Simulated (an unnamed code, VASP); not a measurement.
# Mo18Te35: results and run times by method

The system is a supercell of composition Mo18Te35 with a charge of +2 per cell. A run at the r²SCANh level (53 atoms, 1×1×1 k mesh) needed 1.8 h in VASP, on one NVIDIA H100 GPU and 4 MPI ranks on an AMD EPYC 7R13 (Zen 3).

Cell: 53 atoms, edges of 10.419, 10.419 and 13.773 Å, angles of 90°, 90° and 120°, 24.43 Å³ per atom. Single points with forces and stress, computed with VASP 6.6.1. Settings: a 1×1×1 k mesh; no spin polarisation.
- PBE (plane waves to 400 eV with PAW (Mo_sv, Te); also fields on a grid): 7.5 min with 1 MPI rank on an Intel Xeon (Emerald Rapids); largest force 0.018 eV/Å
- r²SCANh (plane waves to 440 eV with PAW (Mo_sv, Te); PRECFOCK = Fast): 1.8 h on one NVIDIA H100 GPU and 4 MPI ranks on an AMD EPYC 7R13 (Zen 3); largest force 0.515 eV/Å

No ratio is drawn from the two times, since the runs differ in hardware and settings. The time of r²SCANh includes a first step with PBE, which took 6.9 min. A busy host probably lengthened the run of r²SCANh.

Cell: 53 atoms, edges of 10.419, 10.419 and 13.773 Å, angles of 90°, 90° and 120°, 24.43 Å³ per atom. Its atoms' positions may differ from those above. Single points with forces, computed with the unnamed code. Settings: a 1×1×1 shifted k mesh; no spin polarisation. Each run used one NVIDIA H100 GPU and 2 threads of an AMD EPYC 7R13 (Zen 3).
- LDA (plane waves to 420 eV with PAW (an earlier set)): gap 0.16 eV, largest force 0.499 eV/Å
- r²SCAN (plane waves to 500 eV with PAW (an earlier set)): gap 0.14 eV, largest force 0.332 eV/Å

Each step of the r²SCANh run was launched with `mpirun -np 4 vasp_gam > vasp.out`.

Each time is the wall time of a single run on a shared host, where other jobs can slow it. Other jobs may have used the GPU too. The unnamed code was a development build of December 2026. Gaps lie between the cell's highest filled and lowest empty level on the k mesh. Results belong to these settings; their convergence is not shown here.
